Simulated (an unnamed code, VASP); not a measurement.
# TiPt14 at 2 levels of theory: results, times and hardware

The system is a slab of composition TiPt14. A relaxation of the atoms at the r²SCAN level (15 atoms, 6×6×1 k mesh) finished in 42 s in the unnamed code, on 4 threads of an AMD EPYC 9R45 (Zen 5).

Starting cell: 15 atoms, edges of 4.825, 4.825 and 21.099 Å, angles of 90°, 90° and 120°. Relaxation of the atoms, run with the unnamed code. Settings: plane waves to 500 eV with PAW (an earlier set); a 6×6×1 k mesh; no spin polarisation. r²SCAN took 42 s on 4 threads of an AMD EPYC 9R45 (Zen 5). Result: no gap.

Another structure of this composition, at the start: 15 atoms, edges of 4.862, 4.862 and 21.168 Å, angles of 90°, 90° and 120°. Relaxation of the atoms, computed with VASP 6.6.1. Settings: plane waves to 450 eV with PAW (Pt, Ti_sv); a 9×9×1 k mesh; no spin polarisation; PBE. Result: no gap.

The r²SCAN run was launched with `dft run input.yaml --threads 4 --pin off --max-ram 10240MiB --backend cpu --events-out ev --progress --plain --runs-dir out`.

Each time is the wall time of a single run on a shared host, where other jobs can slow it. The unnamed code was a development build of December 2026, and later builds may differ in speed. The results hold for the settings shown, and need not be converged.
